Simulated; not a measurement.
# What r²SCAN and CCSD(T) cost for C4H5ClO3

C4H5ClO3 (SMILES O=C1OCC(Cl)CO1) has 13 atoms, and is taken here as neutral and with spin multiplicity 1. A run at the CCSD(T)/def2-SVP level (141 basis functions) took 29 s, on 4 threads of an Arm Neoverse V2. Every run below took under a minute.

Neighbour distances: C–Cl 1.79 Å, C–O 1.19 to 1.41 Å, C–C 1.51 Å, C–H 1.10 to 1.11 Å. Single points, computed with an electronic-structure code. Each run used 4 threads of an Arm Neoverse V2.
- MP2 (def2-TZVPP, 329 functions; 12 frozen orbitals): 7.8 s; energy −840.16616 hartree, correlation energy −1.52357 hartree
- CCSD(T) (def2-SVP, 141 functions; 12 frozen orbitals): 29 s; energy −839.32787 hartree, correlation energy −1.28982 hartree

No cost ratio is given, since the runs differ in settings.

Another geometry was used too. Neighbour distances: C–Cl 1.80 Å, C–O 1.19 to 1.42 Å, C–C 1.52 Å, C–H 1.09 to 1.10 Å. Single point, computed with an electronic-structure code. Settings: def2-SVP (141 functions); no search from other starts. r²SCAN-D4 took 1.8 s on 4 threads of an Arm Neoverse V2. Result: energy −840.65500 hartree.

The CCSD(T)/def2-SVP run was launched with `dft run input.yaml --threads 4 --pin off --max-ram 7830MiB --events-out events.jsonl --progress --plain --runs-dir runs`.

Each time is the wall time of a single run on a shared host, where other jobs can slow it. The times of the program are those of a development build of December 2026. Unless noted, its times include a search for a lower state from other starts. The results hold for the settings shown, and need not be converged.
